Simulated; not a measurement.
# Zn2SnN2: results and run times by method

The system is a crystal of composition Zn2SnN2. A run at the r²SCAN level (5 atoms, 12×12×12 k mesh) finished in 32 s, on 1 thread of an Intel Xeon 6975P-C (Granite Rapids), building on an earlier run. Every run below took under five minutes.

Cell: 5 atoms, space group R3m, edges of 8.297 Å, angles of 23.9°, 16.45 Å³ per atom. Single points, run with an electronic-structure code. Settings: a 12×12×12 k mesh; no spin polarisation. Each one ran with 1 thread of an Intel Xeon 6975P-C (Granite Rapids).
- PBE (plane waves to 420 eV with PAW; also forces, stress, bands on a path, DOS, Bader charges, populations and fields on a grid): 1.9 min; no gap, pressure 0.0 GPa, largest force 0.006 eV/Å
- r²SCAN (plane waves to 500 eV with PAW; started from an earlier run; also analysis of states): 32 s; gap 0.20 eV

No cost ratio is given, since the runs differ in settings.

The r²SCAN run was launched with `dft run input.yaml --threads 1 --pin off --max-ram 2560MiB --backend cpu --events-out ev --progress --plain --runs-dir out`.

Times are wall-clock times, each measured once on a host shared with other jobs, which makes it rough. The times of the program are those of a development build of December 2026. Gaps are read on the k mesh, which can miss the band edges. Results belong to these settings; their convergence is not shown here.
